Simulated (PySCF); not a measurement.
# What HCTH407 and PBE0 cost for C2H12Ge2Si

C2H12Ge2Si (SMILES CC[SiH2][GeH2][GeH3]) has 17 atoms, and is taken here as neutral and with spin multiplicity 1. An NMR calculation at the PBE0/pcSseg-1 level (200 basis functions) finished in 37 s in PySCF, on 1 thread of an Arm Neoverse V2. Every run below took under a minute.

Neighbour distances include: Ge–Ge 2.39 Å, Ge–Si 2.35 Å, Si–C 1.90 Å, C–C 1.52 Å. NMR calculations, computed with PySCF 2.14.0 (with in-house routines). Settings: pcSseg-1 (200 functions); density fitting. Each run used 1 thread of an Arm Neoverse V2.
- HCTH407: 39 s; mean C shielding 171.9 ppm, mean H shielding 29.14 ppm, HOMO–LUMO gap 5.99 eV
- PBE0 (also field gradients): 37 s; mean C shielding 177.3 ppm, mean H shielding 29.21 ppm, HOMO–LUMO gap 7.79 eV

No cost ratio is given, since the runs differ in settings.

Each time is the wall time of a single run on a shared host, where other jobs can slow it. The results hold for the settings shown, and need not be converged.
